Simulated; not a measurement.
# Timings for C2H4ClFO: LDA, CCSD(T) and more

C2H4ClFO (SMILES COC(F)Cl) has 9 atoms, and is taken here as neutral and with spin multiplicity 1. A run at the CCSD(T)/def2-TZVPP level (222 basis functions) took 53 s, on 4 threads of an Intel Xeon Platinum 8488C (Sapphire Rapids). Every run below took under a minute.

Neighbour distances: C–Cl 1.76 Å, C–F 1.36 Å, C–O 1.35 to 1.42 Å, C–H 1.09 to 1.10 Å. Single points, run with an electronic-structure code. Each run used 4 threads of an Intel Xeon Platinum 8488C (Sapphire Rapids).

| Method | Basis | Energy (hartree) | Correlation energy (hartree) | HOMO–LUMO gap (eV) | Dipole (D) | Wall time | Notes |
| --- | --- | --- | --- | --- | --- | --- | --- |
| LDA | def2-TZVPP (222 functions) | −710.61282 | – | – | – | 0.70 s |  |
| BLYP-D4 | def2-TZVPP (222 functions) | −713.94625 | – | 6.80 | – | 1.1 s |  |
| B97M-V | def2-TZVPP (222 functions) | −713.81552 | – | 7.67 | – | 3.5 s |  |
| r²SCAN-D4 | def2-TZVPP (222 functions) | −713.84114 | – | 7.51 | 2.76 | 2.3 s | also forces |
| HSE06-D4 | def2-TZVPP (222 functions) | −713.55966 | – | 8.77 | – | 1.6 s |  |
| PBE0-D4 | def2-TZVPP (222 functions) | −713.57951 | – | 9.57 | – | 1.6 s |  |
| r²SCANh-D4 | def2-TZVPP (222 functions) | −713.82583 | – | 8.53 | – | 2.2 s |  |
| B2PLYP | def2-TZVPP (222 functions) | −713.69087 | – | – | – | 2.8 s | 9 frozen orbitals |
| MP2 | def2-QZVPP (418 functions) | −713.09325 | −1.09903 | – | – | 11 s | 9 frozen orbitals |
| RPA@PBE | def2-TZVPP (222 functions) | −713.50979 | −1.60125 | – | – | 2.7 s | 9 frozen orbitals |
| CCSD(T) | def2-TZVPP (222 functions) | −713.05828 | −1.08829 | – | – | 53 s | 9 frozen orbitals |

At the same numerical settings on the same kind of machine, B2PLYP/def2-TZVPP took about 2.7 times as long as BLYP-D4/def2-TZVPP, RPA@PBE/def2-TZVPP about 2.6 times and CCSD(T)/def2-TZVPP about 50 times. No ratio to BLYP-D4/def2-TZVPP is drawn for r²SCAN-D4/def2-TZVPP or MP2/def2-QZVPP, since the runs differ in settings.

The CCSD(T)/def2-TZVPP run was launched with `dft run in.yaml --threads 4 --pin off --events-out ev --progress --plain --max-ram 10444MiB`.

Times are wall-clock times, each measured once on a shared host, where other jobs can slow it. The times of the program are those of a development build of December 2026. Unless noted, its times include a search for a lower state from other starts. Results belong to these settings; their convergence is not shown here.
